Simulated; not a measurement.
# How long does CCSD(T) take for C5H4BNS?

C5H4BNS (SMILES Bc1sccc1C#N) has 12 atoms, and is taken here as neutral and with spin multiplicity 1. A run at the CCSD(T)/def2-SVP level (136 basis functions) finished in 42 s, on 2 threads of an Arm Neoverse V2. Every run below took under a minute.

Neighbour distances include: C–S 1.72 to 1.74 Å, C–N 1.17 Å, C–C 1.39 to 1.43 Å, B–C 1.53 Å. Single points, run with an electronic-structure code. Hardware for each run: 2 threads of an Arm Neoverse V2.

| Method | Basis | Energy (hartree) | Correlation energy (hartree) | Wall time | Notes |
| --- | --- | --- | --- | --- | --- |
| MP2 | def2-TZVPP (315 functions) | −669.64352 | −1.23938 | 16 s | 12 frozen orbitals |
| CCSD(T) | def2-SVP (136 functions) | −669.06282 | −1.10151 | 42 s | 12 frozen orbitals |

No cost ratio is given, since the runs differ in settings.

Another geometry was used too. Neighbour distances include: C–S 1.71 to 1.74 Å, C–N 1.15 Å, C–C 1.36 to 1.41 Å, B–C 1.52 Å. Single point, run with an electronic-structure code. Settings: def2-SVP (136 functions); no search from other starts. r²SCAN-D4 took 3.6 s on 2 threads of an Arm Neoverse V2. Result: energy −670.18016 hartree, HOMO–LUMO gap 3.64 eV.

The CCSD(T)/def2-SVP run was launched with `dft run input.yaml --threads 2 --pin off --max-ram 5220MiB --events-out events.jsonl --progress --plain --runs-dir runs`.

Times are wall-clock times, each measured once on a host shared with other jobs, which makes it rough. The program was a development build of December 2026, and later builds may differ in speed. Unless noted, its times include a search for a lower state from other starts. Results belong to these settings; their convergence is not shown here.
